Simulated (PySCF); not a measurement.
# C5H7: results and run times by method

C5H7 (SMILES CC1(C)[C-]=C1) has 12 atoms, and is taken here with a charge of −1 and with spin multiplicity 1. An NMR calculation at the PBE0/pcSseg-1 level (120 basis functions) needed 6.7 s in PySCF, on 1 thread of an Arm Neoverse V1. Every run below took under a minute.

Neighbour distances: C–C 1.33 to 1.58 Å, C–H 1.10 to 1.11 Å. NMR calculation, run with PySCF 2.14.0 (with in-house routines). Settings: pcSseg-1 (120 functions); density fitting. PBE0 took 6.7 s on 1 thread of an Arm Neoverse V1. Result: mean C shielding 98.3 ppm, mean H shielding 29.63 ppm, HOMO–LUMO gap 5.41 eV.

The geometry is the same as above. Single point, run with PySCF 2.14.0 (with in-house routines). Settings: ma-def2-TZVP (217 functions); density fitting; continuum solvent, dichloromethane. ωB97X-D3(BJ) took 11 s on 1 thread of an Arm Neoverse V1. Result: energy −194.89016 hartree, HOMO–LUMO gap 8.35 eV.

Times are wall-clock times, each measured once on a shared host, where other jobs can slow it. Results belong to these settings; their convergence is not shown here.
